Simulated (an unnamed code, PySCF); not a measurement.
# How long does CCSD(T) take for C5H6O2SSi?

C5H6O2SSi (SMILES O=C1C=C(S[SiH3])C(=O)C1) has 15 atoms, and is taken here as neutral and with spin multiplicity 1. A run at the CCSD(T)/def2-SVP level (164 basis functions) took 65 s in the unnamed code, on 4 threads of an Arm Neoverse V2.

Neighbour distances include: Si–S 2.20 Å, C–S 1.74 Å, C–O 1.21 Å, C–C 1.36 to 1.53 Å. Single points, computed with the unnamed code. Each one ran with 4 threads of an Arm Neoverse V2.
- MP2 (def2-TZVPP, 385 functions; 17 frozen orbitals): 17 s; energy −1030.71342 hartree, correlation energy −1.52849 hartree
- CCSD(T) (def2-SVP, 164 functions; 17 frozen orbitals): 65 s; energy −1029.88436 hartree, correlation energy −1.33803 hartree

No ratio is drawn from the two times, since the runs differ in settings.

Another geometry was used too. Neighbour distances include: Si–S 2.22 Å, C–S 1.70 Å, C–O 1.21 Å, C–C 1.36 to 1.53 Å. TDDFT calculation with polarisability, computed with PySCF 2.14.0 (with in-house routines). Settings: def2-SVPD (245 functions); density fitting; PBE0 (6 singlets and 2 triplets). Result: lowest singlet excitation 3.00 eV, HOMO–LUMO gap 4.27 eV.

Neighbour distances include: Si–S 2.22 Å, C–S 1.70 Å, C–O 1.21 Å, C–C 1.36 to 1.53 Å. Single point, computed with the unnamed code. Settings: def2-SVP (164 functions); no search from other starts. r²SCAN-D4 took 3.3 s on 4 threads of an Arm Neoverse V2. Result: energy −1031.57121 hartree.

The CCSD(T)/def2-SVP run was launched with `dft run input.yaml --threads 4 --pin off --max-ram 7830MiB --events-out events.jsonl --progress --plain --runs-dir runs`.

Times are wall-clock times, each measured once on a host shared with other jobs, which makes it rough. The times of the unnamed code are those of a development build of December 2026. Unless noted, its times include a search for a lower state from other starts. Results belong to these settings; their convergence is not shown here.
